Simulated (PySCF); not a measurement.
C4H10N2OSi: results and run times by method

C4H10N2OSi (SMILES C=CC(=O)N[SiH](C)N) has 18 atoms, and is taken here as neutral and with spin multiplicity 1. An NMR calculation at the PBE0/pcSseg-1 level (193 basis functions) needed 30 s in PySCF, on 1 thread of an Arm Neoverse V1. Every run below took under a minute.

Neighbour distances include: Si–N 1.72 to 1.76 Å, Si–C 1.89 Å, C–O 1.22 Å, C–N 1.35 Å. NMR calculations, computed with PySCF 2.14.0 (with in-house routines). Settings: pcSseg-1 (193 functions); density fitting. Hardware for each run: 1 thread of an Arm Neoverse V1.

Method    Mean C shielding (ppm)  Mean H shielding (ppm)  HOMO–LUMO gap (eV)  Wall time  Notes
PW91      71.4                    28.26                   3.80                46 s       continuum solvent, dimethylsulfoxide
PBE0      75.5                    28.55                   6.09                30 s       also field gradients
mPW1PW91  74.6                    28.61                   6.11                30 s       also field gradients

No ratio to PW91 is drawn for PBE0 or mPW1PW91, since the runs differ in settings.

Each time is the wall time of a single run on a host shared with other jobs, which makes it rough. The results hold for the settings shown, and need not be converged.
